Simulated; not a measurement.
# BHS: results and run times by method

BHS has 3 atoms, and is taken here with a charge of +1 and with spin multiplicity 4, which need not be its ground state. A run at the CCSD(T)/def2-QZVPP level (157 basis functions) took 9.0 s, on 4 threads of an Arm Neoverse V1. Every run below took under a minute.

Neighbour distances: B–S 1.77 Å, B–H 1.20 Å. Single points, run with an electronic-structure code. Settings: unrestricted.

| Method | Basis | Energy (hartree) | Correlation energy (hartree) | Wall time | Hardware | Notes |
| --- | --- | --- | --- | --- | --- | --- |
| PBE | cc-pVDZ (37 functions) | −422.90536 | – | 1.1 s | 1 thread, AMD EPYC 7R13 (Zen 3) |  |
| r²SCAN | cc-pVDZ (37 functions) | −423.07933 | – | 1.4 s | 1 thread, AMD EPYC 7R13 (Zen 3) |  |
| HF | cc-pVDZ (37 functions) | −422.36936 | – | 0.27 s | 1 thread, AMD EPYC 7R13 (Zen 3) |  |
| B3LYP | cc-pVDZ (37 functions) | −423.14335 | – | 0.83 s | 1 thread, AMD EPYC 7R13 (Zen 3) |  |
| PBE0 | cc-pVDZ (37 functions) | −422.94844 | – | 0.97 s | 1 thread, AMD EPYC 7R13 (Zen 3) |  |
| ωB97M-V | cc-pVDZ (37 functions) | −423.08228 | – | 2.8 s | 1 thread, AMD EPYC 7R13 (Zen 3) |  |
| B2PLYP | cc-pVDZ (37 functions) | −422.95906 | – | 0.98 s | 1 thread, AMD EPYC 7R13 (Zen 3) | 6 frozen orbitals |
| RPA@PBE | cc-pVDZ (37 functions) | −422.63207 | −0.28386 | 2.0 s | 1 thread, AMD EPYC 7R13 (Zen 3) | 6 frozen orbitals |
| CCSD(T) | cc-pVDZ (37 functions) | −422.53660 | −0.16724 | 1.6 s | 1 thread, AMD EPYC 7R13 (Zen 3) | 6 frozen orbitals |
| CCSD(T) | def2-QZVPP (157 functions) | −422.62467 | −0.22712 | 9.0 s | 4 threads, Arm Neoverse V1 | 6 frozen orbitals |
| CCSDT(Q) | cc-pVDZ (37 functions) | −422.53772 | −0.16835 | 8.5 s | 1 thread, AMD EPYC 7R13 (Zen 3) | 6 frozen orbitals |
| CCSDTQ | cc-pVDZ (37 functions) | −422.53774 | −0.16838 | 15 s | 1 × NVIDIA H100 + 2 threads, AMD EPYC 7R13 (Zen 3) | 6 frozen orbitals |

No ratio to PBE/cc-pVDZ is drawn for the higher levels, because of different hardware or settings or searches for a lower state. CCSDTQ/cc-pVDZ lies 1.14 millihartree below CCSD(T)/cc-pVDZ.

The CCSD(T)/def2-QZVPP run was launched with `dft run in.yaml --threads 4 --pin off --events-out ev --progress --plain --max-ram 9574MiB`.

Times are wall-clock times, each measured once on a shared host, where other jobs can slow it. Other jobs may have used the GPU too. The program was a development build of December 2026, and later builds may differ in speed. Unless noted, its times include a search for a lower state from other starts. The results hold for the settings shown, and need not be converged.
